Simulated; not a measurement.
# What PBE and CCSD(T) cost for C2H2NSi

C2H2NSi has 6 atoms, and is taken here as neutral and with spin multiplicity 2. A run at the CCSD(T)/def2-TZVPP level (163 basis functions) needed 2.2 min, on 2 threads of an Arm Neoverse V1. Every run below took under five minutes.

Neighbour distances include: Si–N 2.01 Å, Si–C 1.75 Å, C–N 1.24 Å, N–H 1.02 Å. Single points, run with an electronic-structure code. Settings: def2-TZVPP (163 functions); unrestricted. Hardware for each run: 2 threads of an Arm Neoverse V1.
- PBE-D4: 19 s; energy −421.10829 hartree
- r²SCAN-D4: 38 s; energy −421.31394 hartree
- B3LYP-D4: 20 s; energy −421.43780 hartree
- PBE0-D4: 21 s; energy −421.12927 hartree
- ωB97M-V: 81 s; energy −421.33410 hartree
- CCSD(T) (8 frozen orbitals): 2.2 min; energy −420.67922 hartree, correlation energy −0.58487 hartree

No ratio to PBE-D4 is drawn for the higher levels, because of different settings or searches for a lower state. ⟨S²⟩ of the unrestricted determinant reaches 2.53, against 0.75 for a pure spin state. The T1 diagnostic reaches 0.061, so coupled cluster is less dependable here than usual.

The CCSD(T) run was launched with `dft run in.yaml --threads 2 --pin off --events-out ev --progress --plain --max-ram 4352MiB`.

Each time is the wall time of a single run on a host shared with other jobs, which makes it rough. The times of the program are those of a development build of December 2026. Unless noted, its times include a search for a lower state from other starts. The results hold for the settings shown, and need not be converged.
